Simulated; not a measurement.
# Mo18PS34: results and run times by method

The system is a supercell of composition Mo18PS34 with a charge of −1 per cell. A run at the HSE06 level (53 atoms, 1×1×1 shifted k mesh) took 15 s, on one NVIDIA H100 GPU and 2 threads of an AMD EPYC 7R13 (Zen 3), building on an earlier run. Every run below took under a minute.

Cell: 53 atoms, edges of 9.367, 9.367 and 12.083 Å, angles of 90°, 90° and 120°, 17.32 Å³ per atom. Single points with forces, run with an electronic-structure code. Settings: a 1×1×1 shifted k mesh; no spin polarisation. Hardware for each run: one NVIDIA H100 GPU and 2 threads of an AMD EPYC 7R13 (Zen 3).

| Method | Basis | Gap (eV) | Largest force (eV/Å) | Wall time | Notes |
| --- | --- | --- | --- | --- | --- |
| PBE | PAW (an earlier set), 550 eV | 1.00 | 0.023 | 3.2 s |  |
| r²SCAN | PAW (an earlier set), 500 eV | 1.13 | 0.342 | 6.1 s |  |
| HSE06 | PAW (an earlier set), 420 eV | – | 0.612 | 15 s | started from an earlier run; also populations and analysis of states |

No ratio to PBE is drawn for r²SCAN or HSE06, since the runs differ in settings. At one k point in this cell, the results of HSE06 may be off.

Each time is the wall time of a single run on a shared host, where other jobs can slow it. Other jobs may have used the GPU too. The times of the program are those of a development build of December 2026. Gaps lie between the cell's highest filled and lowest empty level on the k mesh. The 1×1×1 mesh is coarse, and a denser one would cost more. The results hold for the settings shown, and need not be converged.
